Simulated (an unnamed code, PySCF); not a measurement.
# Timings for C3H3: PBE, CCSD(T) and more

C3H3 (SMILES [C]#CC) has 6 atoms, and is taken here as neutral and with spin multiplicity 2. A run at the CCSD(T)/def2-QZVPP level (258 basis functions) finished in 50 min in the unnamed code, on 4 threads of an Arm Neoverse N1.

Neighbour distances: C–C 1.20 to 1.45 Å, C–H 1.09 Å. Single points, run with the unnamed code. Settings: unrestricted. Each run used 4 threads of an Arm Neoverse N1.

| Method | Basis | Energy (hartree) | Correlation energy (hartree) | Wall time | Notes |
| --- | --- | --- | --- | --- | --- |
| LDA | def2-TZVPP | −114.86958 | – | 2.1 s |  |
| PBE-D4 | def2-TZVPP | −115.81908 | – | 4.0 s |  |
| r²SCAN-D4 | def2-TZVPP | −115.90546 | – | 6.7 s |  |
| B3LYP-D4 | def2-TZVPP | −115.98550 | – | 4.8 s |  |
| PBE0-D4 | def2-SVP (57 functions) | −115.70291 | – | 1.1 s |  |
| ωB97M-V | def2-TZVPP | −115.91914 | – | 17 s |  |
| B2PLYP | def2-TZVPP | −115.87038 | – | 4.0 s | 3 frozen orbitals |
| CCSD(T) | def2-TZVPP | −115.71740 | −0.47823 | 54 s | 3 frozen orbitals |
| CCSD(T) | def2-QZVPP (258 functions) | −115.74715 | −0.50311 | 50 min | 3 frozen orbitals |

No ratio to PBE-D4/def2-TZVPP is drawn for the higher levels, because of different settings or searches for a lower state. ⟨S²⟩ of the unrestricted determinant reaches 1.07, against 0.75 for a pure spin state. The T1 diagnostic reaches 0.045, so coupled cluster is less dependable here than usual.

Another geometry was used too. Neighbour distances: C–C 1.21 to 1.46 Å, C–H 1.10 Å. Single points, computed with PySCF 2.14.0 (with in-house routines). Settings: ma-def2-TZVP (123 functions); unrestricted; density fitting. Each run used 1 thread of an Arm Neoverse V1.

| Method | Energy (hartree) | Dipole (D) |
| --- | --- | --- |
| BP86-D3(BJ) | −115.97574 | 1.70 |
| r²SCAN-D3(BJ) | −115.90435 | 1.66 |
| HF | −115.22788 | 4.23 |
| PBE0-D3(BJ) | −115.82947 | 1.65 |

The CCSD(T)/def2-QZVPP run was launched with `dft run input.yaml --threads 4 --pin off --max-ram 10240MiB --backend cpu --events-out ev --progress --plain --runs-dir out`.

Each time is the wall time of a single run on a shared host, where other jobs can slow it. The unnamed code was a development build of December 2026, and later builds may differ in speed. Unless noted, its times include a search for a lower state from other starts. Results belong to these settings; their convergence is not shown here.
